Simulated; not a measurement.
How long does r²SCAN take for C5H11FSi?

C5H11FSi (SMILES CCC(C)=C[SiH2]F) has 18 atoms, and is taken here as neutral and with spin multiplicity 1. A run at the r²SCAN-D4/def2-SVP level (157 basis functions) needed 2.3 s, on 4 threads of an Arm Neoverse V1.

Neighbour distances include: Si–F 1.62 Å, Si–C 1.87 Å, C–C 1.33 to 1.53 Å, Si–H 1.46 Å. Single points, run with an electronic-structure code. Hardware for each run: 4 threads of an Arm Neoverse V1.

Method     Basis                     Energy (hartree)  Wall time  Notes
r²SCAN-D4  def2-SVP (157 functions)  −586.02350        2.3 s      no search from other starts
HF         STO-3G (50 functions)     −577.08236        0.22 s

No ratio is drawn from the two times, since the runs differ in settings.

The r²SCAN-D4/def2-SVP run was launched with:
    dft run input.yaml --threads 4 --pin off --max-ram 7830MiB --events-out events.jsonl --progress --plain --runs-dir runs

Times are wall-clock times, each measured once on a host shared with other jobs, which makes it rough. The times of the program are those of a development build of December 2026. Unless noted, its times include a search for a lower state from other starts. The results hold for the settings shown, and need not be converged.
